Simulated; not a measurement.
# The cost of calculations on C2Na2S

C2Na2S (SMILES [S][C]12[C]3[Na]1[Na]32) has 5 atoms, and is taken here as neutral and with spin multiplicity 3, which need not be its ground state. A run at the r²SCAN-D4/def2-SVP level (76 basis functions) took 7.5 s, on 2 threads of an Arm Neoverse V1.

Neighbour distances: C–S 1.66 Å, Na–Na 2.97 Å, Na–C 2.41 to 2.74 Å, C–C 1.24 Å. Single points, computed with an electronic-structure code. Settings: unrestricted. Hardware for each run: 2 threads of an Arm Neoverse V1.

| Method | Basis | Energy (hartree) | Wall time | Notes |
| --- | --- | --- | --- | --- |
| r²SCAN-D4 | def2-SVP (76 functions) | −798.47147 | 7.5 s | no search from other starts |
| HF | STO-3G (37 functions) | −787.40003 | 1.2 s |  |

No ratio is drawn from the two times, since the runs differ in settings.

The r²SCAN-D4/def2-SVP run was launched with `dft run input.yaml --threads 2 --pin off --max-ram 4350MiB --events-out events.jsonl --progress --plain --runs-dir runs`.

Times are wall-clock times, each measured once on a shared host, where other jobs can slow it. The program was a development build of December 2026, and later builds may differ in speed. Unless noted, its times include a search for a lower state from other starts. Results belong to these settings; their convergence is not shown here.
